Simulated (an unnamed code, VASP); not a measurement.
# NaAl15HO24: results and run times by method

The system is a supercell of composition NaAl15HO24 with a charge of +1 per cell. A run at the HSE06 level (41 atoms, 1×1×1 shifted k mesh) finished in 41 s in the unnamed code, on 8 threads of an Intel Xeon 6975P-C (Granite Rapids), building on an earlier run.

Cell: 41 atoms, edges of 5.181, 10.361 and 10.361 Å, angles of 55.3°, 8.54 Å³ per atom. Single points with forces, run with the unnamed code. Settings: a 1×1×1 shifted k mesh; spin-polarised; total moment held. Each one ran with 8 threads of an Intel Xeon 6975P-C (Granite Rapids).

| Method | Basis | Gap (eV) | Largest force (eV/Å) | Net moment (μB) | Wall time | Notes |
| --- | --- | --- | --- | --- | --- | --- |
| LDA | PAW (an earlier set), 420 eV | 0.19 | 0.351 | 2.00 | 3.0 s |  |
| PBE | PAW (an earlier set), 550 eV | 0.22 | 0.034 | 2.00 | 4.3 s |  |
| r²SCAN | PAW (an earlier set), 500 eV | 0.34 | 0.500 | 2.00 | 6.4 s |  |
| HSE06 | PAW (an earlier set), 420 eV | 0.97 | 1.094 | 2.00 | 41 s | started from an earlier run; also populations, field gradients and analysis of states |

No ratio to PBE is drawn for r²SCAN or HSE06, since the runs differ in settings. From LDA to HSE06 the gap goes from 0.19 to 0.97 eV.

Cell: 41 atoms, edges of 5.181, 10.361 and 10.361 Å, angles of 55.3°, 8.54 Å³ per atom. Its atoms' positions may differ from those above. Single point with forces, stress and fields on a grid, computed with VASP 6.6.1. Settings: plane waves to 520 eV with PAW (Al, H, Na_pv, O); a 1×1×1 shifted k mesh; no spin polarisation; symmetry off; PBE0 (PRECFOCK = Fast) on one NVIDIA H100 GPU and 1 MPI rank on an AMD EPYC 7R13 (Zen 3). Result: largest force 0.425 eV/Å.

The HSE06 run was launched with `dft run input.yaml --threads 8 --pin off --max-ram 19783MiB --backend cpu --events-out ev --progress --plain --runs-dir out`.

Times are wall-clock times, each measured once on a shared host, where other jobs can slow it. The unnamed code was a development build of December 2026, and later builds may differ in speed. With spin, its times can include a search for a lower state. Gaps lie between the cell's highest filled and lowest empty level on the k mesh. The 1×1×1 mesh is coarse, and a denser one would cost more. Results belong to these settings; their convergence is not shown here.
